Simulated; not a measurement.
# What PBE and PBE0 cost for CH10B8N

CH10B8N has 20 atoms, and is taken here with a charge of +2 and with spin multiplicity 2. A run at the PBE0-D4/def2-TZVP level (370 basis functions) took 68 s, on 6 threads of an Intel Xeon at 2.5 GHz. Every run below took under five minutes.

Neighbour distances include: B–N 1.57 to 1.60 Å, B–C 1.65 to 1.76 Å, B–B 1.72 to 1.93 Å, N–H 1.02 Å. Single points, run with an electronic-structure code. Settings: def2-TZVP (370 functions); unrestricted; no search from other starts. Each run used 6 threads of an Intel Xeon at 2.5 GHz.
- PBE-D4 (started from an earlier run): 99 s; energy −296.62638 hartree
- PBE0-D4: 68 s; energy −296.68624 hartree
- ωB97X-V (started from an earlier run): 3.7 min; energy −296.98400 hartree

No ratio to PBE-D4 is drawn for PBE0-D4 or ωB97X-V, because of different settings or a start from an earlier run.

The PBE0-D4 run was launched with `dft run in.yaml --threads 6 --pin off --events-out ev --progress --plain --max-ram 7833MiB`.

Each time is the wall time of a single run on a host shared with other jobs, which makes it rough. The program was a development build of December 2026, and later builds may differ in speed. Results belong to these settings; their convergence is not shown here.
